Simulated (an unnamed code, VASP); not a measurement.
# BaSiO3: results and run times by method

The system is a crystal of composition BaSiO3. A run at the HSE06 level (5 atoms, 4×4×4 k mesh) finished in 10 s in the unnamed code, on 4 threads of an Arm Neoverse V1.

Cell: 5 atoms, space group Pm-3m, edges of 3.790 Å, angles of 90°, 10.89 Å³ per atom. Single points with forces and stress, computed with the unnamed code. Settings: no spin polarisation.
- PBE (plane waves to 420 eV with PAW; 4×4×4 mesh): 0.51 s on 4 threads of an Arm Neoverse V1; gap 1.51 eV, pressure 4.4 GPa
- r²SCAN (plane waves to 500 eV with PAW; 6×6×6 mesh; also bands on a path): 2.4 s on 2 threads of an Arm Neoverse V2; gap 2.26 eV, pressure 0.0 GPa
- HSE06 (plane waves to 420 eV with PAW; 4×4×4 mesh): 10 s on 4 threads of an Arm Neoverse V1; gap 3.16 eV, pressure −2.6 GPa
- PBE0 (plane waves to 420 eV with PAW; 4×4×4 mesh; also bands on a path): 42 s on one NVIDIA H100 GPU and 2 threads of an AMD EPYC 7R13 (Zen 3); gap 3.90 eV, pressure −2.5 GPa

No ratio to PBE is drawn for r²SCAN, HSE06 or PBE0, because of different hardware or settings or a very short run. The gap is 1.65 eV wider with HSE06 than with PBE.

Starting cell: 5 atoms, space group Pm-3m, edges of 3.820 Å, angles of 90°, 11.15 Å³ per atom. Relaxations of cell and atoms, run with VASP 6.6.1. Settings: a 6×6×6 k mesh; no spin polarisation. Each one ran with 1 MPI rank on an Intel Xeon Platinum 8375C (Ice Lake).
- LDA (plane waves to 600 eV with PAW (Ba_sv, O, Si)): relaxed volume 10.65 Å³/atom, gap 1.71 eV
- r²SCAN (plane waves to 660 eV with PAW (Ba_sv, O, Si)): relaxed volume 11.03 Å³/atom, gap 2.00 eV

The HSE06 run was launched with `dft run input.yaml --threads 4 --pin off --max-ram 4608MiB --backend cpu --events-out ev --progress --plain --runs-dir out`.

Times are wall-clock times, each measured once on a shared host, where other jobs can slow it. Other jobs may have used the GPU too. The times of the unnamed code are those of a development build of December 2026. Gaps are read on the k mesh, which can miss the band edges. The results hold for the settings shown, and need not be converged.
